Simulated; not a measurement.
# The cost of calculations on Al3As4

Al3As4 has 7 atoms, and is taken here with a charge of −1 and with spin multiplicity 1. A run at the RPA@PBE/def2-SVPD level (224 basis functions) took 19 s, on 4 threads of an Arm Neoverse V1, building on an earlier run. Every run below took under five minutes.

Neighbour distances: As–As 2.68 Å, Al–As 2.35 to 2.84 Å, Al–Al 2.67 Å. Single points, run with an electronic-structure code. Settings: no search from other starts. Hardware for each run: 4 threads of an Arm Neoverse V1.

| Method | Basis | Energy (hartree) | Correlation energy (hartree) | HOMO–LUMO gap (eV) | Wall time | Notes |
| --- | --- | --- | --- | --- | --- | --- |
| PBE-D4 | def2-SVPD (224 functions) | −9668.01741 | – | 0.68 | 6.5 s | started from an earlier run |
| r²SCAN-D4 | def2-TZVPD (345 functions) | −9670.98010 | – | 0.88 | 25 s | started from an earlier run |
| HF | STO-3G (99 functions) | −9554.15802 | – | 7.64 | 1.5 s |  |
| PBE0-D4 | def2-SVPD (224 functions) | −9668.32900 | – | 1.95 | 13 s | started from an earlier run |
| B2PLYP | def2-TZVPD (345 functions) | −9669.23583 | – | – | 1.7 min | 51 frozen orbitals; started from an earlier run; also forces |
| MP2 | def2-SVPD (224 functions) | −9662.54720 | −1.14709 | – | 14 s | 51 frozen orbitals; started from an earlier run |
| RPA@PBE | def2-SVPD (224 functions) | −9662.96611 | −1.66528 | – | 19 s | 51 frozen orbitals; started from an earlier run |

No ratio to PBE-D4/def2-SVPD is drawn for the higher levels, because of different settings or a start from an earlier run. The highest filled level lies above zero in at least one run, where the extra charge is then held only by the finite basis.

The RPA@PBE/def2-SVPD run was launched with `dft run in.yaml --threads 4 --pin off --events-out ev --progress --plain --max-ram 4787MiB`.

Each time is the wall time of a single run on a host shared with other jobs, which makes it rough. The program was a development build of December 2026, and later builds may differ in speed. Results belong to these settings; their convergence is not shown here.
